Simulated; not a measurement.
# How long does r²SCAN take for C4H8F?

C4H8F (SMILES C[CH]CCF) has 13 atoms, and is taken here as neutral and with spin multiplicity 2. A run at the r²SCAN-D4/def2-SVP level (110 basis functions) took 9.6 s, on 2 threads of an AMD EPYC (Zen 3). Every run below took under ten seconds.

Neighbour distances: C–F 1.37 Å, C–C 1.48 to 1.53 Å, C–H 1.08 to 1.10 Å. Single points, run with an electronic-structure code. Settings: unrestricted. Each run used 2 threads of an AMD EPYC (Zen 3).
- r²SCAN-D4 (def2-SVP, 110 functions; no search from other starts): 9.6 s; energy −256.68531 hartree
- HF (STO-3G, 33 functions): 1.5 s; energy −252.27132 hartree

No ratio is drawn from the two times, since the runs differ in settings.

The r²SCAN-D4/def2-SVP run was launched with `dft run input.yaml --threads 2 --pin off --max-ram 4350MiB --events-out events.jsonl --progress --plain --runs-dir runs`.

Each time is the wall time of a single run on a shared host, where other jobs can slow it. The program was a development build of December 2026, and later builds may differ in speed. Unless noted, its times include a search for a lower state from other starts. The results hold for the settings shown, and need not be converged.
